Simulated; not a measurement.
# How long does PBE0 take for C36H26?

C36H26 (SMILES c1ccc(-c2ccc(-c3ccc(-c4ccc(-c5ccc(-c6ccccc6)cc5)cc4)cc3)cc2)cc1) has 62 atoms, and is taken here as neutral and with spin multiplicity 1. A run at the PBE0-D4/def2-SVP level (634 basis functions) finished in 5.5 s, on one NVIDIA H100 GPU and 2 threads of an AMD EPYC 7R13 (Zen 3), building on an earlier run. Every run below took under ten seconds.

Neighbour distances: C–C 1.40 to 1.48 Å, C–H 1.10 Å. Single points, run with an electronic-structure code. Settings: def2-SVP (634 functions); no search from other starts; density fitting; started from an earlier run. Each one ran with one NVIDIA H100 GPU and 2 threads of an AMD EPYC 7R13 (Zen 3).
- PBE-D4 (also forces): 6.0 s; energy −1384.86481 hartree, HOMO–LUMO gap 2.73 eV, dipole 0.01 D
- r²SCAN-D4: 7.0 s; energy −1385.75802 hartree, HOMO–LUMO gap 2.93 eV
- PBE0-D4: 5.5 s; energy −1384.99111 hartree, HOMO–LUMO gap 4.23 eV

No ratio to PBE-D4 is drawn for r²SCAN-D4 or PBE0-D4, since the runs differ in settings.

The PBE0-D4 run was launched with `dft run in.yaml --threads 2 --pin off --events-out ev --progress --plain --max-ram 32768MiB --backend cuda --devices 0, --max-vram 18GiB`.

Times are wall-clock times, each measured once on a host shared with other jobs, which makes it rough. Other jobs may have used the GPU too. The times of the program are those of a development build of December 2026. The results hold for the settings shown, and need not be converged.
